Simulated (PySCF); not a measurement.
# C8H10F2O at 2 levels of theory: results, times and hardware

C8H10F2O (SMILES CC(C)c1occc1C(F)F) has 21 atoms, and is taken here as neutral and with spin multiplicity 1. An NMR calculation at the WP04/pcSseg-1 level (237 basis functions) took 39 s in PySCF, on 1 thread of an Intel Xeon 6985P-C.

Neighbour distances: C–F 1.36 Å, C–O 1.34 Å, C–C 1.36 to 1.53 Å, C–H 1.07 to 1.10 Å. NMR calculation, run with PySCF 2.14.0 (with in-house routines). Settings: pcSseg-1 (237 functions); density fitting; continuum solvent, cyclohexane. WP04 took 39 s on 1 thread of an Intel Xeon 6985P-C. Result: mean C shielding 79.0 ppm, mean H shielding 28.77 ppm, HOMO–LUMO gap 5.56 eV.

Another geometry was used too. Neighbour distances: C–F 1.35 to 1.36 Å, C–O 1.35 Å, C–C 1.36 to 1.54 Å, C–H 1.08 to 1.10 Å. NMR calculation, run with PySCF 2.14.0 (with in-house routines). Settings: pcSseg-1 (237 functions); density fitting; continuum solvent, dichloromethane. KT2 took 32 s on 1 thread of an Intel Xeon 6985P-C. Result: mean C shielding 95.5 ppm, mean H shielding 28.17 ppm, HOMO–LUMO gap 4.73 eV.

Each time is the wall time of a single run on a host shared with other jobs, which makes it rough. Results belong to these settings; their convergence is not shown here.
